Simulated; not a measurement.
# What PBE and CCSD(T) cost for CH5BSi2

CH5BSi2 has 9 atoms, and is taken here as neutral and with spin multiplicity 1. A run at the CCSD(T)/def2-TZVPP level (216 basis functions) took 62 s, on 2 threads of an Arm Neoverse V1.

Neighbour distances include: Si–C 1.69 to 1.79 Å, B–Si 2.24 Å, B–C 1.57 Å, Si–H 1.48 to 1.67 Å. Single points, computed with an electronic-structure code. Settings: def2-TZVPP (216 functions). Each one ran with 2 threads of an Arm Neoverse V1.
- PBE-D4: 2.8 s; energy −644.49651 hartree
- r²SCAN-D4: 6.0 s; energy −644.78769 hartree
- B3LYP-D4: 3.4 s; energy −644.94726 hartree
- PBE0-D4: 3.7 s; energy −644.55776 hartree, HOMO–LUMO gap 3.95 eV
- ωB97M-V: 12 s; energy −644.80332 hartree
- CCSD(T) (12 frozen orbitals): 62 s; energy −643.82463 hartree, correlation energy −0.57698 hartree

On like hardware and at like settings, r²SCAN-D4 took about 2.2 times as long as PBE-D4, ωB97M-V about 4.4 times and CCSD(T) about 22 times.

The CCSD(T) run was launched with `dft run in.yaml --threads 2 --pin off --events-out ev --progress --plain --max-ram 4352MiB`.

Each time is the wall time of a single run on a shared host, where other jobs can slow it. The program was a development build of December 2026, and later builds may differ in speed. Unless noted, its times include a search for a lower state from other starts. Results belong to these settings; their convergence is not shown here.
